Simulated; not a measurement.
How long does PBE0 take for TiHSF3?

TiHSF3 has 6 atoms, and is taken here with a charge of −1 and with spin multiplicity 2. A run at the PBE0/def2-TZVPD level (223 basis functions) took 8.1 s, on 2 threads of an Intel Xeon 6975P-C (Granite Rapids).

Neighbour distances: Ti–S 2.27 Å, Ti–F 1.74 Å, S–H 1.35 Å. Single point with forces, run with an electronic-structure code. Settings: cc-pVDZ (108 functions); unrestricted. ωB97X took 5.4 min on 4 threads of an Intel Xeon at 2.5 GHz. Result: energy −1548.06432 hartree.

Another geometry was used too. Neighbour distances: Ti–S 2.27 Å, Ti–F 1.72 to 1.73 Å, S–H 1.36 Å. Single point, run with an electronic-structure code. Settings: def2-TZVPD (223 functions); unrestricted; no search from other starts. PBE0 took 8.1 s on 2 threads of an Intel Xeon 6975P-C (Granite Rapids). Result: energy −1547.61888 hartree.

The PBE0/def2-TZVPD run was launched with:
    dft run input.yaml --threads 2 --pin off --max-ram 5220MiB --events-out events.jsonl --progress --plain --runs-dir runs

Each time is the wall time of a single run on a host shared with other jobs, which makes it rough. The times of the program are those of a development build of December 2026. Unless noted, its times include a search for a lower state from other starts. Results belong to these settings; their convergence is not shown here.
